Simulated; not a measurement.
# What PBEsol and ωB97M-V cost for C4H5N

C4H5N (SMILES CC1=NC=C1) has 10 atoms, and is taken here as neutral and with spin multiplicity 3, which need not be its ground state. A run at the ωB97M-V/def2-TZVPP level (225 basis functions) took 21 s, on 2 threads of an Arm Neoverse V1. Every run below took under a minute.

Neighbour distances: C–N 1.28 to 1.53 Å, C–C 1.33 to 1.55 Å, C–H 1.08 to 1.10 Å. Single point, run with an electronic-structure code. Settings: def2-TZVPP (225 functions); unrestricted. ωB97M-V took 21 s on 2 threads of an Arm Neoverse V1. Result: energy −209.97405 hartree.

Another geometry was used too. Neighbour distances: C–N 1.28 to 1.55 Å, C–C 1.33 to 1.53 Å, C–H 1.08 to 1.10 Å. Single point, run with an electronic-structure code. Settings: def2-mTZVPP (125 functions); unrestricted. PBEsol-D3(BJ) took 2.9 s on 2 threads of an Arm Neoverse V1. Result: energy −208.91485 hartree.

The ωB97M-V/def2-TZVPP run was launched with `dft run in.yaml --threads 2 --pin off --events-out ev --progress --plain --max-ram 4352MiB`.

Each time is the wall time of a single run on a shared host, where other jobs can slow it. The program was a development build of December 2026, and later builds may differ in speed. Unless noted, its times include a search for a lower state from other starts. Results belong to these settings; their convergence is not shown here.
